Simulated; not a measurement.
# The cost of calculations on MgGa2O4

The system is a periodic cell of composition MgGa2O4. A run at the HSE06 level (56 atoms, 1×1×1 k mesh) needed 45 s, on one NVIDIA H100 GPU and 2 threads of an AMD EPYC 7R13 (Zen 3).

Cell: 56 atoms, space group Fd-3m, edges of 8.360 Å, angles of 90°, 10.43 Å³ per atom. Single points with forces, populations and analysis of states, run with an electronic-structure code. Settings: a 1×1×1 k mesh; no spin polarisation. Each one ran with one NVIDIA H100 GPU and 2 threads of an AMD EPYC 7R13 (Zen 3).
- r²SCAN (plane waves to 500 eV with PAW): 7.9 s; gap 4.04 eV, largest force 0.101 eV/Å
- HSE06 (plane waves to 420 eV with PAW): 45 s; gap 5.09 eV, largest force 0.152 eV/Å

No ratio is drawn from the two times, since the runs differ in settings.

The HSE06 run was launched with `dft run in.yaml --threads 2 --pin off --max-ram 30400MiB --runs-dir r --events-out ev --progress --plain --backend cuda --devices 0, --max-vram 18GiB`.

Times are wall-clock times, each measured once on a shared host, where other jobs can slow it. Other jobs may have used the GPU too. The times of the program are those of a development build of December 2026. Gaps are read on the k mesh, which can miss the band edges. The 1×1×1 mesh is coarse, and a denser one would cost more. The results hold for the settings shown, and need not be converged.
